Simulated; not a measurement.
# CH4Al2Si at 2 levels of theory: results, times and hardware

CH4Al2Si (SMILES [CH2]1[AlH-]2[AlH][Si+]12) has 8 atoms, and is taken here as neutral and with spin multiplicity 1. A run at the r²SCAN-D4/def2-SVP level (88 basis functions) took 1.5 s, on 1 thread of an Intel Xeon 6975P-C (Granite Rapids). Every run below took under ten seconds.

Neighbour distances include: Al–Si 2.42 to 2.45 Å, Al–Al 2.63 Å, Si–C 2.00 Å, Al–C 2.01 Å. Single points, run with an electronic-structure code. Hardware for each run: 1 thread of an Intel Xeon 6975P-C (Granite Rapids).
- r²SCAN-D4 (def2-SVP, 88 functions; no search from other starts): 1.5 s; energy −814.38903 hartree, HOMO–LUMO gap 1.35 eV
- HF (STO-3G, 36 functions): 0.18 s; energy −803.16496 hartree

No cost ratio is given, since the runs differ in settings.

The r²SCAN-D4/def2-SVP run was launched with `dft run input.yaml --threads 1 --pin off --max-ram 2610MiB --events-out events.jsonl --progress --plain --runs-dir runs`.

Each time is the wall time of a single run on a host shared with other jobs, which makes it rough. The times of the program are those of a development build of December 2026. Unless noted, its times include a search for a lower state from other starts. Results belong to these settings; their convergence is not shown here.
